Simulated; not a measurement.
# The cost of calculations on CH5ClOZn

CH5ClOZn has 9 atoms, and is taken here as neutral and with spin multiplicity 1. A geometry optimisation at the PBE0-D4/def2-SVP level (102 basis functions) finished in 57 s, on 2 threads of an Intel Xeon at 2.8 GHz (Skylake/Cascade Lake). Every run below took under a minute.

Neighbour distances at the start: Zn–Cl 2.12 Å, Zn–C 1.97 Å, O–H 0.96 to 0.97 Å, C–H 1.10 Å. No bond of normal length joins CH3ClZn and H2O, which come within 2.11 Å. Geometry optimisation, run with an electronic-structure code. Settings: def2-SVP (102 functions). PBE0-D4 took 57 s on 2 threads of an Intel Xeon at 2.8 GHz (Skylake/Cascade Lake). Result: energy −2354.98795 hartree, dipole 3.70 D.

Neighbour distances at the start: Zn–Cl 2.22 Å, Zn–C 1.93 Å, O–H 0.98 Å, C–H 1.11 Å. No bond of normal length joins CH3ClZn and H2O, which come within 2.63 Å. Geometry optimisation, computed with an electronic-structure code. Settings: def2-SVP (102 functions); unrestricted. PBE-D4 took 31 s on 4 threads of an Arm Neoverse N1. Result: energy −2354.90831 hartree, dipole 3.00 D.

The PBE0-D4 run was launched with `dft run input.yaml --threads 2 --pin off --max-ram 3072MiB --backend cpu --events-out ev --progress --plain --runs-dir out`.

Each time is the wall time of a single run on a host shared with other jobs, which makes it rough. The program was a development build of December 2026, and later builds may differ in speed. Unless noted, its times include a search for a lower state from other starts. The results hold for the settings shown, and need not be converged.
